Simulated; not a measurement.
# Timings for C3H6BF: PBE, CCSD(T) and more

C3H6BF (SMILES BC(C)=CF) has 11 atoms, and is taken here as neutral and with spin multiplicity 1. A run at the CCSD(T)/def2-TZVPP level (239 basis functions) finished in 85 s, on 4 threads of an Arm Neoverse V2.

Neighbour distances include: C–F 1.33 Å, C–C 1.34 to 1.50 Å, B–C 1.53 Å, C–H 1.08 to 1.09 Å. Single points, computed with an electronic-structure code. Hardware for each run: 4 threads of an Arm Neoverse V2.

| Method | Basis | Energy (hartree) | Correlation energy (hartree) | HOMO–LUMO gap (eV) | Dipole (D) | Wall time | Notes |
| --- | --- | --- | --- | --- | --- | --- | --- |
| PBE-D4 | def2-TZVPP (239 functions) | −242.38316 | – | 4.02 | 0.50 | 1.7 s | also forces |
| r²SCAN-D4 | def2-TZVPP (239 functions) | −242.54682 | – | 4.46 | 0.36 | 3.1 s | also forces |
| B3LYP-D4 | def2-TZVPP (239 functions) | −242.70402 | – | 5.64 | 0.22 | 2.8 s | also forces |
| PBE0-D4 | def2-TZVPP (239 functions) | −242.40482 | – | 6.07 | – | 1.7 s |  |
| ωB97X-V | def2-TZVPP (239 functions) | −242.60472 | – | 10.51 | – | 4.9 s |  |
| B2PLYP | def2-TZVPP (239 functions) | −242.48868 | – | – | – | 3.4 s | 5 frozen orbitals |
| MP2 | def2-QZVPP (465 functions) | −242.19501 | −0.90262 | – | – | 14 s | 5 frozen orbitals |
| CCSD(T) | def2-TZVPP (239 functions) | −242.19571 | −0.91424 | – | – | 85 s | 5 frozen orbitals |

At the same numerical settings on the same kind of machine, r²SCAN-D4/def2-TZVPP took about 1.8 times as long as PBE-D4/def2-TZVPP, and B3LYP-D4/def2-TZVPP about 1.6 times. No ratio to PBE-D4/def2-TZVPP is drawn for the other higher levels, since the runs differ in settings.

The CCSD(T)/def2-TZVPP run was launched with `dft run in.yaml --threads 4 --pin off --events-out ev --progress --plain --max-ram 10444MiB`.

Times are wall-clock times, each measured once on a host shared with other jobs, which makes it rough. The times of the program are those of a development build of December 2026. Unless noted, its times include a search for a lower state from other starts. Results belong to these settings; their convergence is not shown here.
